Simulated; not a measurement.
# The cost of calculations on Si12N15S

The system is a supercell of composition Si12N15S with a charge of −1 per cell. A run at the HSE06 level (28 atoms, 1×1×1 shifted k mesh) finished in 5.0 s, on 8 threads of an Intel Xeon 6975P-C (Granite Rapids), building on an earlier run.

Cell: 28 atoms, edges of 7.663, 7.663 and 5.852 Å, angles of 90°, 90° and 120°, 10.63 Å³ per atom. Single points with forces, run with an electronic-structure code. Settings: a 1×1×1 shifted k mesh; no spin polarisation. Each run used 8 threads of an Intel Xeon 6975P-C (Granite Rapids).
- LDA (plane waves to 420 eV with PAW (an earlier set)): 1.0 s; gap 2.14 eV, largest force 0.236 eV/Å
- PBE (plane waves to 550 eV with PAW (an earlier set)): 1.2 s; gap 2.25 eV, largest force 0.032 eV/Å
- r²SCAN (plane waves to 500 eV with PAW (an earlier set)): 1.6 s; gap 2.60 eV, largest force 0.294 eV/Å
- HSE06 (plane waves to 420 eV with PAW (an earlier set); started from an earlier run; also populations and analysis of states): 5.0 s; gap 3.29 eV, largest force 0.285 eV/Å

No ratio to PBE is drawn for r²SCAN or HSE06, since the runs differ in settings. The gap is 1.15 eV wider with HSE06 than with LDA.

The HSE06 run was launched with `dft run input.yaml --threads 8 --pin off --max-ram 19783MiB --backend cpu --events-out ev --progress --plain --runs-dir out`.

Times are wall-clock times, each measured once on a shared host, where other jobs can slow it. The program was a development build of December 2026, and later builds may differ in speed. Gaps lie between the cell's highest filled and lowest empty level on the k mesh. The 1×1×1 mesh is coarse, and a denser one would cost more. The results hold for the settings shown, and need not be converged.
